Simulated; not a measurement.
# What PBE and CCSD(T) cost for C2H4B

C2H4B has 7 atoms, and is taken here with a charge of +1 and with spin multiplicity 1. A run at the CCSD(T)/def2-TZVPP level (149 basis functions) needed 10 s, on 2 threads of an Arm Neoverse V2. Every run below took under a minute.

Neighbour distances: C–C 1.36 Å, B–C 1.44 Å, C–H 1.09 Å, B–H 1.18 Å. Single points, computed with an electronic-structure code. Settings: def2-TZVPP (149 functions). Each one ran with 2 threads of an Arm Neoverse V2.

| Method | Energy (hartree) | Correlation energy (hartree) | HOMO–LUMO gap (eV) | Wall time | Notes |
| --- | --- | --- | --- | --- | --- |
| PBE-D4 | −102.97666 | – | – | 1.0 s |  |
| r²SCAN-D4 | −103.05972 | – | – | 2.3 s |  |
| B3LYP-D4 | −103.14692 | – | – | 1.4 s |  |
| PBE0-D4 | −102.99330 | – | 6.34 | 1.3 s |  |
| ωB97M-V | −103.07644 | – | – | 4.1 s |  |
| CCSD(T) | −102.88311 | −0.42778 | – | 10 s | 3 frozen orbitals |

With matching settings and hardware, r²SCAN-D4 took about 2.3 times as long as PBE-D4, ωB97M-V about 4.1 times and CCSD(T) about 10 times.

Neighbour distances at the start: C–C 1.35 Å, B–C 1.43 Å, C–H 1.08 to 1.11 Å, B–H 1.15 Å. Geometry optimisations, computed with an electronic-structure code.

| Method | Basis | Energy (hartree) | Wall time | Hardware | Notes |
| --- | --- | --- | --- | --- | --- |
| r²SCAN-D4 | def2-SVP (62 functions) | −102.94153 | 27 s | 2 threads, Arm Neoverse N1 | unrestricted |
| HF | def2-SVP (62 functions) | −102.33909 | 9.9 s | 1 thread, Arm Neoverse N1 |  |
| PBE0-D4 | def2-TZVP (117 functions) | −102.99215 | 15 s | 2 threads, Arm Neoverse V1 |  |

No ratio to r²SCAN-D4/def2-SVP is drawn for PBE0-D4/def2-TZVP, since the runs differ in hardware and settings.

The CCSD(T)/def2-TZVPP run was launched with `dft run in.yaml --threads 2 --pin off --events-out ev --progress --plain --max-ram 4352MiB`.

Each time is the wall time of a single run on a host shared with other jobs, which makes it rough. The times of the program are those of a development build of December 2026. Unless noted, its times include a search for a lower state from other starts. The results hold for the settings shown, and need not be converged.
